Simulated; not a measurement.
# What PBE and CCSD(T) cost for CH5AlSi

CH5AlSi has 8 atoms, and is taken here as neutral and with spin multiplicity 1. A run at the CCSD(T)/def2-TZVPP level (185 basis functions) finished in 22 s, on 2 threads of an Arm Neoverse V2. Every run below took under a minute.

Neighbour distances include: Si–C 1.71 Å, Al–C 1.91 Å, Si–H 1.48 Å, Al–H 1.59 Å. Single points, computed with an electronic-structure code. Settings: def2-TZVPP (185 functions). Each one ran with 2 threads of an Arm Neoverse V2.
- PBE-D4: 1.8 s; energy −572.65615 hartree
- r²SCAN-D4: 3.8 s; energy −572.92114 hartree
- B3LYP-D4: 2.1 s; energy −573.06395 hartree
- PBE0-D4: 2.3 s; energy −572.71351 hartree, HOMO–LUMO gap 5.16 eV
- ωB97M-V: 8.5 s; energy −572.93280 hartree
- CCSD(T) (11 frozen orbitals): 22 s; energy −572.02681 hartree, correlation energy −0.42689 hartree

On like hardware and at like settings, r²SCAN-D4 took about 2.1 times as long as PBE-D4, ωB97M-V about 4.7 times and CCSD(T) about 12 times.

The CCSD(T) run was launched with `dft run in.yaml --threads 2 --pin off --events-out ev --progress --plain --max-ram 4352MiB`.

Each time is the wall time of a single run on a host shared with other jobs, which makes it rough. The program was a development build of December 2026, and later builds may differ in speed. Unless noted, its times include a search for a lower state from other starts. Results belong to these settings; their convergence is not shown here.
